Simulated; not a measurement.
# How long does r²SCAN take for C2H3AlF2Zn?

C2H3AlF2Zn has 9 atoms, and is taken here as neutral and with spin multiplicity 1. A run at the r²SCAN-D4/def2-SVP level (120 basis functions) finished in 3.3 s, on 2 threads of an Arm Neoverse V1. Every run below took under ten seconds.

Neighbour distances include: Zn–Al 2.74 Å, Zn–C 2.08 Å, Al–F 1.65 to 1.70 Å, Al–C 2.09 Å. Single points, run with an electronic-structure code. Each run used 2 threads of an Arm Neoverse V1.

| Method | Basis | Energy (hartree) | Wall time | Notes |
| --- | --- | --- | --- | --- |
| r²SCAN-D4 | def2-SVP (120 functions) | −2298.87979 | 3.3 s | no search from other starts |
| HF | STO-3G (50 functions) | −2268.93976 | 1.3 s |  |

No ratio is drawn from the two times, since the runs differ in settings.

The r²SCAN-D4/def2-SVP run was launched with `dft run input.yaml --threads 2 --pin off --max-ram 4350MiB --events-out events.jsonl --progress --plain --runs-dir runs`.

Each time is the wall time of a single run on a host shared with other jobs, which makes it rough. The times of the program are those of a development build of December 2026. Unless noted, its times include a search for a lower state from other starts. The results hold for the settings shown, and need not be converged.
